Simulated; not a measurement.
# CH2FTe: results and run times by method

CH2FTe (SMILES FC=[TeH+]) has 5 atoms, and is taken here with a charge of +1 and with spin multiplicity 1. A run at the CCSD(T)/def2-TZVPP level (140 basis functions) needed 28 s, on 2 threads of an Arm Neoverse V2. Every run below took under a minute.

Neighbour distances: C–Te 2.00 Å, C–F 1.28 Å, Te–H 1.67 Å, C–H 1.09 Å. Single points, computed with an electronic-structure code. Settings: core potential. Each one ran with 2 threads of an Arm Neoverse V2.

| Method | Basis | Energy (hartree) | Correlation energy (hartree) | HOMO–LUMO gap (eV) | Wall time | Notes |
| --- | --- | --- | --- | --- | --- | --- |
| PBE0 | def2-TZVPD (154 functions) | −406.75087 | – | 4.83 | 2.9 s | also forces |
| CCSD(T) | def2-TZVPP (140 functions) | −406.07056 | −0.87873 | – | 28 s | 6 frozen orbitals |

No ratio is drawn from the two times, since the runs differ in settings.

Another geometry was used too. Neighbour distances: C–Te 2.02 Å, C–F 1.28 Å, Te–H 1.63 Å, C–H 1.10 Å. Single point, computed with an electronic-structure code. Settings: def2-SVP (64 functions); no search from other starts; core potential. r²SCAN-D4 took 0.97 s on 2 threads of an Arm Neoverse V2. Result: energy −406.74226 hartree.

The CCSD(T)/def2-TZVPP run was launched with `dft run input.yaml --threads 2 --pin off --max-ram 4350MiB --events-out events.jsonl --progress --plain --runs-dir runs`.

Each time is the wall time of a single run on a shared host, where other jobs can slow it. The times of the program are those of a development build of December 2026. Unless noted, its times include a search for a lower state from other starts. The results hold for the settings shown, and need not be converged.
